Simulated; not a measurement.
# AlN2: results and run times by method

AlN2 has 3 atoms, and is taken here with a charge of −1 and with spin multiplicity 1. A run at the CCSD(T)/def2-TZVPD level (117 basis functions) needed 8.0 s, on 4 threads of an Arm Neoverse V2, building on an earlier run.

Neighbour distances: Al–N 1.98 Å, N–N 1.13 Å. Single points, computed with an electronic-structure code. Settings: def2-TZVPD (117 functions). Hardware for each run: 4 threads of an Arm Neoverse V2.

| Method | Energy (hartree) | Correlation energy (hartree) | HOMO–LUMO gap (eV) | Wall time | Notes |
| --- | --- | --- | --- | --- | --- |
| PBE-D4 | −351.70760 | – | – | 1.1 s | no search from other starts; started from an earlier run |
| r²SCAN-D4 | −351.86499 | – | – | 2.4 s | no search from other starts; started from an earlier run |
| PBE0-D4 | −351.71067 | – | 1.25 | 7.0 s |  |
| CCSD(T) | −351.30672 | −0.50994 | – | 8.0 s | 7 frozen orbitals; no search from other starts; started from an earlier run |

No ratio to PBE-D4 is drawn for r²SCAN-D4, PBE0-D4 or CCSD(T), because of different settings or a start from an earlier run. The highest filled level lies above zero in at least one run, where the extra charge is then held only by the finite basis.

The CCSD(T) run was launched with `dft run in.yaml --threads 4 --pin off --events-out ev --progress --plain --max-ram 3916MiB`.

Each time is the wall time of a single run on a shared host, where other jobs can slow it. The times of the program are those of a development build of December 2026. Unless noted, its times include a search for a lower state from other starts. The results hold for the settings shown, and need not be converged.
